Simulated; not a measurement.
Timings for Ga48O71Cl: r²SCAN and HSE06

The system is a supercell of composition Ga48O71Cl with a charge of +1 per cell. A run at the HSE06 level (120 atoms, 1×1×1 shifted k mesh) finished in 54 s, on one NVIDIA GB200 GPU and 8 threads of an Arm Neoverse V2.

Cell: 120 atoms, edges of 12.277, 9.142 and 11.621 Å, angles of 90°, 103.7° and 90°, 10.56 Å³ per atom. Single points with forces, populations and analysis of states, run with an electronic-structure code. Settings: a 1×1×1 shifted k mesh; no spin polarisation; symmetry off. Each one ran with one NVIDIA GB200 GPU and 8 threads of an Arm Neoverse V2.

Method  Basis        Gap (eV)  Largest force (eV/Å)  Wall time
r²SCAN  PAW, 500 eV  3.89      0.149                 5.5 s
HSE06   PAW, 420 eV  5.05      0.202                 54 s

No cost ratio is given, since the runs differ in settings.

The HSE06 run was launched with:
    dft run in.yaml --threads 8 --pin off --max-ram 118750MiB --runs-dir r --events-out ev --progress --plain --backend cuda --devices 0, --max-vram 170GiB

Times are wall-clock times, each measured once on a host shared with other jobs, which makes it rough. Other jobs may have used the GPU too. The times of the program are those of a development build of December 2026. Gaps lie between the cell's highest filled and lowest empty level on the k mesh. The results hold for the settings shown, and need not be converged.
